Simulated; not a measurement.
# What r²SCAN and CCSD(T) cost for C3H2

C3H2 (SMILES [CH]=C=[CH-]) has 5 atoms, and is taken here with a charge of −1 and with spin multiplicity 2. A run at the CCSD(T)/def2-SVPD level (76 basis functions) needed 14 s, on 1 thread of an Intel Xeon at 2.5 GHz (Skylake/Cascade Lake). Every run below took under a minute.

Neighbour distances: C–C 1.31 Å, C–H 1.09 Å. Single points, run with an electronic-structure code. Settings: unrestricted. Each one ran with 1 thread of an Intel Xeon at 2.5 GHz (Skylake/Cascade Lake).

| Method | Basis | Energy (hartree) | Correlation energy (hartree) | Wall time | Notes |
| --- | --- | --- | --- | --- | --- |
| PBE0 | def2-TZVPD (129 functions) | −115.27021 | – | 9.0 s | also forces |
| MP2 | def2-TZVPPD (145 functions) | −115.09999 | −0.44935 | 11 s | 3 frozen orbitals |
| CCSD(T) | def2-SVPD (76 functions) | −114.95628 | −0.43538 | 14 s | 3 frozen orbitals |

No ratio to PBE0/def2-TZVPD is drawn for MP2/def2-TZVPPD or CCSD(T)/def2-SVPD, since the runs differ in settings. The highest filled level lies above zero in at least one run, where the extra charge is then held only by the finite basis. ⟨S²⟩ of the unrestricted determinant reaches 0.91, against 0.75 for a pure spin state.

Another geometry was used too. Neighbour distances: C–C 1.29 to 1.30 Å, C–H 1.08 to 1.09 Å. Single point, computed with an electronic-structure code. Settings: def2-SVPD (76 functions); unrestricted; no search from other starts. r²SCAN-D4 took 2.6 s on 1 thread of an Intel Xeon at 2.5 GHz (Skylake/Cascade Lake). Result: energy −115.21307 hartree.

The CCSD(T)/def2-SVPD run was launched with `dft run input.yaml --threads 1 --pin off --max-ram 2610MiB --events-out events.jsonl --progress --plain --runs-dir runs`.

Times are wall-clock times, each measured once on a host shared with other jobs, which makes it rough. The times of the program are those of a development build of December 2026. Unless noted, its times include a search for a lower state from other starts. The results hold for the settings shown, and need not be converged.
